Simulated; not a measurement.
# The cost of calculations on Ca3Al3N5

The system is a periodic cell of composition Ca3Al3N5. A run at the r²SCAN level (22 atoms, 5×5×4 k mesh) finished in 2.1 min, on 1 thread of an Intel Xeon Platinum 8488C (Sapphire Rapids). Every run below took under five minutes.

Cell: 22 atoms, space group P-1, edges of 5.628, 6.922 and 8.293 Å, angles of 108.3°, 104.5° and 95.8°, 13.24 Å³ per atom. Single points with forces, stress, populations and field gradients, computed with an electronic-structure code. Settings: a 5×5×4 k mesh; no spin polarisation. Each run used 1 thread of an Intel Xeon Platinum 8488C (Sapphire Rapids).

| Method | Basis | Gap (eV) | Pressure (GPa) | Largest force (eV/Å) | Wall time |
| --- | --- | --- | --- | --- | --- |
| PBE | PAW, 420 eV | 2.69 | 2.6 | 0.340 | 67 s |
| r²SCAN | PAW, 500 eV | 3.18 | −0.3 | 0.084 | 2.1 min |

No cost ratio is given, since the runs differ in settings.

The r²SCAN run was launched with `dft run input.yaml --threads 1 --pin off --max-ram 2560MiB --backend cpu --events-out ev --progress --plain --runs-dir out`.

Times are wall-clock times, each measured once on a host shared with other jobs, which makes it rough. The times of the program are those of a development build of December 2026. Gaps are read on the k mesh, which can miss the band edges. The results hold for the settings shown, and need not be converged.
